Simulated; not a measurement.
# Timings for LiPtAl2: PBE and r²SCAN

The system is a crystal of composition LiPtAl2. A relaxation of cell and atoms at the r²SCAN level (4 atoms, 14×14×14 k mesh) took 58 s, on 1 thread of an Arm Neoverse V1. Every run below took under a minute.

Starting cell: 4 atoms, space group Fm-3m, edges of 4.308 Å, angles of 60°, 14.13 Å³ per atom. Relaxations of cell and atoms, computed with an electronic-structure code. Settings: a 14×14×14 k mesh; no spin polarisation.
- PBE (plane waves to 420 eV with PAW): 14 s on 1 thread of an Arm Neoverse V2; relaxed volume 14.10 Å³/atom, no gap
- r²SCAN (plane waves to 500 eV with PAW): 58 s on 1 thread of an Arm Neoverse V1; relaxed volume 13.83 Å³/atom, no gap

No ratio is drawn from the two times, since the runs differ in hardware and settings.

The r²SCAN run was launched with `dft run input.yaml --threads 1 --pin off --max-ram 2560MiB --backend cpu --events-out ev --progress --plain --runs-dir out`.

Times are wall-clock times, each measured once on a shared host, where other jobs can slow it. The program was a development build of December 2026, and later builds may differ in speed. Results belong to these settings; their convergence is not shown here.
